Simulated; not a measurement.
CH5AlSiSn at 2 levels of theory: results, times and hardware

CH5AlSiSn (SMILES [CH3][Sn]#[Si][AlH2]) has 9 atoms, and is taken here as neutral and with spin multiplicity 1. A run at the r²SCAN-D4/def2-SVP level (101 basis functions) took 2.5 s, on 2 threads of an Arm Neoverse V1. Every run below took under ten seconds.

Neighbour distances include: Sn–Si 2.47 Å, Sn–C 2.27 Å, Al–Si 2.41 Å, Al–H 1.57 to 1.58 Å. Single points, run with an electronic-structure code. Hardware for each run: 2 threads of an Arm Neoverse V1.

Method     Basis                     Energy (hartree)  Wall time  Notes
r²SCAN-D4  def2-SVP (101 functions)  −787.02856        2.5 s      no search from other starts; core potential
HF         STO-3G (55 functions)     −6528.05988       0.83 s

No cost ratio is given, since the runs differ in settings.

The r²SCAN-D4/def2-SVP run was launched with:
    dft run input.yaml --threads 2 --pin off --max-ram 4350MiB --events-out events.jsonl --progress --plain --runs-dir runs

Times are wall-clock times, each measured once on a host shared with other jobs, which makes it rough. The program was a development build of December 2026, and later builds may differ in speed. Unless noted, its times include a search for a lower state from other starts. The results hold for the settings shown, and need not be converged.
